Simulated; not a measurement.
# How long does PBE-QIDH take for C12H18NiO4?

C12H18NiO4 has 35 atoms, and is taken here with a charge of +1 and with spin multiplicity 4, which need not be its ground state. A run at the PBE-QIDH/def2-TZVP level (649 basis functions) needed 24 s, on one NVIDIA H100 GPU and 2 threads of an AMD EPYC 7R13 (Zen 3), building on an earlier run.

Neighbour distances: Ni–O 1.91 Å, C–O 1.28 Å, C–C 1.42 to 1.52 Å, C–H 1.10 to 1.11 Å. Single points, computed with an electronic-structure code. Settings: def2-TZVP (649 functions); unrestricted; no search from other starts; density fitting. Each one ran with one NVIDIA H100 GPU and 2 threads of an AMD EPYC 7R13 (Zen 3).

| Method | Energy (hartree) | Wall time | Notes |
| --- | --- | --- | --- |
| PBE-D4 | −2276.35536 | 11 s | started from an earlier run |
| r²SCAN-D4 | −2277.06903 | 17 s | started from an earlier run |
| PBE0-D4 | −2276.36685 | 16 s |  |
| r²SCAN0-D4 | −2276.90028 | 37 s | started from an earlier run |
| ωB97M-V | −2277.06168 | 24 s | started from an earlier run |
| PBE-QIDH | −2275.99360 | 24 s | 21 frozen orbitals; started from an earlier run |

No ratio to PBE-D4 is drawn for the higher levels, because of different settings or a start from an earlier run.

The PBE-QIDH run was launched with `dft run in.yaml --threads 2 --pin off --events-out ev --progress --plain --max-ram 31744MiB --backend cuda --devices 0, --max-vram 18GiB`.

Each time is the wall time of a single run on a host shared with other jobs, which makes it rough. Other jobs may have used the GPU too. The program was a development build of December 2026, and later builds may differ in speed. Results belong to these settings; their convergence is not shown here.
